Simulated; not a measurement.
The cost of calculations on COSi

COSi (SMILES [C]#[Si][O-]) has 3 atoms, and is taken here with a charge of −1 and with spin multiplicity 2. A run at the CCSD(T)/def2-SVPD level (67 basis functions) finished in 9.6 s, on 1 thread of an Arm Neoverse V2. Every run below took under a minute.

Neighbour distances: Si–O 1.58 Å, Si–C 1.75 Å. Single points, computed with an electronic-structure code. Settings: unrestricted. Each one ran with 1 thread of an Arm Neoverse V2.

Method   Basis                        Energy (hartree)  Correlation energy (hartree)  Wall time  Notes
MP2      def2-TZVPPD (125 functions)  −402.06823        −0.48952                      29 s       7 frozen orbitals
CCSD(T)  def2-SVPD (67 functions)     −401.79403        −0.45540                      9.6 s      7 frozen orbitals

No ratio is drawn from the two times, since the runs differ in settings. ⟨S²⟩ of the unrestricted determinant reaches 0.96, against 0.75 for a pure spin state. The T1 diagnostic reaches 0.050, so coupled cluster is less dependable here than usual.

Another geometry was used too. Neighbour distances: Si–O 1.55 Å, Si–C 1.72 Å. Single point, computed with an electronic-structure code. Settings: def2-SVPD (67 functions); unrestricted; no search from other starts. r²SCAN-D4 took 2.9 s on 1 thread of an Arm Neoverse V2. Result: energy −402.45224 hartree.

The highest filled level lies above zero in at least one run, where the extra charge is then held only by the finite basis.

The CCSD(T)/def2-SVPD run was launched with:
    dft run input.yaml --threads 1 --pin off --max-ram 2610MiB --events-out events.jsonl --progress --plain --runs-dir runs

Times are wall-clock times, each measured once on a host shared with other jobs, which makes it rough. The times of the program are those of a development build of December 2026. Unless noted, its times include a search for a lower state from other starts. Results belong to these settings; their convergence is not shown here.
